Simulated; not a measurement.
# C2H5AlLi: results and run times by method

C2H5AlLi has 9 atoms, and is taken here with a charge of +1 and with spin multiplicity 1. A run at the r²SCAN-D4/def2-SVP level (80 basis functions) finished in 2.0 s, on 1 thread of an Arm Neoverse V2. Every run below took under ten seconds.

Neighbour distances include: Al–C 1.97 Å, C–C 1.66 Å, Li–C 2.24 Å, Al–H 1.52 Å. Single points, computed with an electronic-structure code. Each one ran with 1 thread of an Arm Neoverse V2.

| Method | Basis | Energy (hartree) | Wall time | Notes |
| --- | --- | --- | --- | --- |
| r²SCAN-D4 | def2-SVP (80 functions) | −328.68610 | 2.0 s | no search from other starts |
| HF | STO-3G (29 functions) | −323.87217 | 0.14 s |  |

No cost ratio is given, since the runs differ in settings.

The r²SCAN-D4/def2-SVP run was launched with `dft run input.yaml --threads 1 --pin off --max-ram 2610MiB --events-out events.jsonl --progress --plain --runs-dir runs`.

Times are wall-clock times, each measured once on a host shared with other jobs, which makes it rough. The program was a development build of December 2026, and later builds may differ in speed. Unless noted, its times include a search for a lower state from other starts. Results belong to these settings; their convergence is not shown here.
